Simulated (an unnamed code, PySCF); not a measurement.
# The cost of calculations on C4H3ClOS

C4H3ClOS (SMILES CC(=O)C(Cl)=C=S) has 10 atoms, and is taken here as neutral and with spin multiplicity 1. A run at the CCSD(T)/def2-SVP level (121 basis functions) finished in 29 s in the unnamed code, on 2 threads of an Arm Neoverse V1.

Neighbour distances include: C–Cl 1.74 Å, C–S 1.56 Å, C–O 1.21 Å, C–C 1.33 to 1.51 Å. Single points, computed with the unnamed code. Each one ran with 2 threads of an Arm Neoverse V1.
- MP2 (def2-TZVPP, 281 functions; 15 frozen orbitals): 15 s; energy −1086.38026 hartree, correlation energy −1.21915 hartree
- CCSD(T) (def2-SVP, 121 functions; 15 frozen orbitals): 29 s; energy −1085.65026 hartree, correlation energy −1.05143 hartree

No cost ratio is given, since the runs differ in settings.

Another geometry was used too. Neighbour distances include: C–Cl 1.73 Å, C–S 1.60 Å, C–O 1.24 Å, C–C 1.30 to 1.54 Å. TDDFT calculation with polarisability and fields on a grid, run with PySCF 2.14.0 (with in-house routines). Settings: def2-SVPD (181 functions); density fitting; CAM-B3LYP (5 singlets and 2 triplets). Result: lowest singlet excitation 1.90 eV, HOMO–LUMO gap 5.94 eV.

Another geometry was used too. Neighbour distances include: C–Cl 1.75 Å, C–S 1.55 Å, C–O 1.20 Å, C–C 1.31 to 1.51 Å. Single point, computed with the unnamed code. Settings: def2-SVP (121 functions); no search from other starts. r²SCAN-D4 took 3.3 s on 2 threads of an Arm Neoverse V1. Result: energy −1087.17853 hartree.

The CCSD(T)/def2-SVP run was launched with `dft run input.yaml --threads 2 --pin off --max-ram 4350MiB --events-out events.jsonl --progress --plain --runs-dir runs`.

Each time is the wall time of a single run on a shared host, where other jobs can slow it. The times of the unnamed code are those of a development build of December 2026. Unless noted, its times include a search for a lower state from other starts. The results hold for the settings shown, and need not be converged.
